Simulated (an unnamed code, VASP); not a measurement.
# Al6N6: results and run times by method

The system is a slab of composition Al6N6. A run at the HSE06 level (12 atoms, 4×3×1 k mesh) finished in 20 min in VASP, with 1 MPI rank on an Intel Xeon Platinum 8375C (Ice Lake).

Cell: 12 atoms, edges of 3.096, 4.378 and 20.739 Å, angles of 90°. Single points with forces and stress, computed with VASP 6.6.1. Settings: plane waves to 520 eV with PAW (Al, N); no spin polarisation.
- PBEsol (6×4×1 mesh; also fields on a grid): 14 min with 1 MPI rank on an AMD EPYC 7571; gap 2.62 eV, largest force 0.017 eV/Å
- r²SCAN (4×3×1 mesh): 13 min with 1 MPI rank on an AMD EPYC 7571; gap 3.15 eV, largest force 0.238 eV/Å
- HSE06 (4×3×1 mesh; PRECFOCK = Fast): 20 min with 1 MPI rank on an Intel Xeon Platinum 8375C (Ice Lake); gap 3.88 eV, largest force 0.268 eV/Å

No ratio to PBEsol is drawn for r²SCAN or HSE06, since the runs differ in hardware or settings. The times of r²SCAN and HSE06 include a first step with PBE, which took 2.4 min and 95 s.

The cell is the same as above. Single points with forces, populations and analysis of states, computed with the unnamed code. Settings: a 4×3×1 k mesh; no spin polarisation. Hardware for each run: one NVIDIA GB300 GPU and 8 threads of an Arm Neoverse V2.
- r²SCAN (plane waves to 500 eV with PAW): gap 3.15 eV, largest force 0.247 eV/Å
- HSE06 (plane waves to 420 eV with PAW): gap 3.88 eV, largest force 0.263 eV/Å

Another structure of this composition, at the start: 12 atoms, edges of 3.090, 4.369 and 21.724 Å, angles of 90°. Relaxation of the atoms, computed with the unnamed code. Further output: fields on a grid. Settings: plane waves to 500 eV with PAW (an earlier set); an 8×6×1 k mesh; no spin polarisation. r²SCAN result: gap 3.15 eV.

Each step of the HSE06 (VASP) run was launched with `mpirun -np 1 vasp_std > vasp.out`.

Times are wall-clock times, each measured once on a shared host, where other jobs can slow it. The unnamed code was a development build of December 2026. Gaps lie between the cell's highest filled and lowest empty level on the k mesh. Results belong to these settings; their convergence is not shown here.
